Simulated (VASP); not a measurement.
What PBE and r²SCAN cost for BSe

The system is a crystal of composition BSe. A run at the r²SCAN level (2 atoms, 11×11×11 k mesh) took 1.9 min in VASP, with 1 MPI rank on an Intel Xeon Platinum 8481C (Sapphire Rapids). Every run below took under five minutes.

Starting cell: 2 atoms, space group Fm-3m, edges of 3.328 Å, angles of 60°, 13.03 Å³ per atom. Relaxation of cell and atoms, computed with VASP 6.6.1. Settings: plane waves to 500 eV with PAW (B, Se); a 16×16×16 k mesh; no spin polarisation. PBE took 22 s with 1 MPI rank on an Intel Xeon. Result: relaxed volume 13.04 Å³/atom, no gap.

Another cell: 2 atoms, space group Fm-3m, edges of 3.644 Å, angles of 60°, 17.10 Å³ per atom. Single point with fields on a grid, run with VASP 6.6.1. Settings: plane waves to 550 eV with PAW (B, Se); an 11×11×11 k mesh; no spin polarisation. r²SCAN took 1.9 min with 1 MPI rank on an Intel Xeon Platinum 8481C (Sapphire Rapids). Result: no gap, pressure −17.1 GPa.

The time of r²SCAN includes a first step with PBE, which took 22 s.

Each step of the r²SCAN run was launched with:
    mpirun -np 1 vasp_std > vasp.out

Each time is the wall time of a single run on a host shared with other jobs, which makes it rough. Results belong to these settings; their convergence is not shown here.
